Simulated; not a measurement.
# C3H8Si: results and run times by method

C3H8Si (SMILES C#C.C[SiH3]) has 12 atoms, and is taken here as neutral and with spin multiplicity 1. A run at the CCSD(T)/def2-TZVPPD level (295 basis functions) took 7.0 min, on 4 threads of an Intel Xeon Platinum 8259CL (Cascade Lake). Every run below took under ten minutes.

Neighbour distances: Si–C 1.87 Å, C–C 1.20 Å, Si–H 1.49 Å, C–H 1.06 to 1.09 Å. No bond of normal length joins C2H2 and CH6Si, which come within 2.75 Å. Single points, computed with an electronic-structure code. Each one ran with 4 threads of an Intel Xeon Platinum 8259CL (Cascade Lake).

| Method | Basis | Energy (hartree) | Correlation energy (hartree) | HOMO–LUMO gap (eV) | Wall time | Notes |
| --- | --- | --- | --- | --- | --- | --- |
| PBE-D4 | def2-TZVPPD (295 functions) | −408.26875 | – | – | 3.0 s |  |
| revPBE-D4 | def2-TZVPPD (295 functions) | −408.51526 | – | – | 3.7 s |  |
| B97M-V | def2-TZVPPD (295 functions) | −408.51939 | – | – | 12 s |  |
| r²SCAN-D4 | def2-TZVPPD (295 functions) | −408.48417 | – | – | 4.7 s |  |
| HF | STO-3G (32 functions) | −402.35826 | – | – | 0.20 s |  |
| B3LYP-D4 | def2-TZVPPD (295 functions) | −408.63816 | – | – | 4.8 s |  |
| PBE0-D4 | def2-TZVPPD (295 functions) | −408.31554 | – | 8.75 | 4.5 s |  |
| ωB97M-V | def2-TZVPPD (295 functions) | −408.49520 | – | – | 11 s |  |
| B2PLYP | def2-TZVPPD (295 functions) | −408.35901 | – | – | 11 s | 8 frozen orbitals |
| MP2 | def2-QZVPPD (529 functions) | −407.85804 | −0.67046 | – | 40 s | 8 frozen orbitals |
| CCSD(T) | def2-TZVPPD (295 functions) | −407.88401 | −0.71078 | – | 7.0 min | 8 frozen orbitals |

On like hardware and at like settings, ωB97M-V/def2-TZVPPD took about 3.7 times as long as PBE-D4/def2-TZVPPD, B2PLYP/def2-TZVPPD about 3.5 times and CCSD(T)/def2-TZVPPD about 140 times. No ratio to PBE-D4/def2-TZVPPD is drawn for MP2/def2-QZVPPD, since the runs differ in settings.

The CCSD(T)/def2-TZVPPD run was launched with `dft run in.yaml --threads 4 --pin off --events-out ev --progress --plain --max-ram 9574MiB`.

Times are wall-clock times, each measured once on a host shared with other jobs, which makes it rough. The program was a development build of December 2026, and later builds may differ in speed. Unless noted, its times include a search for a lower state from other starts. Results belong to these settings; their convergence is not shown here.
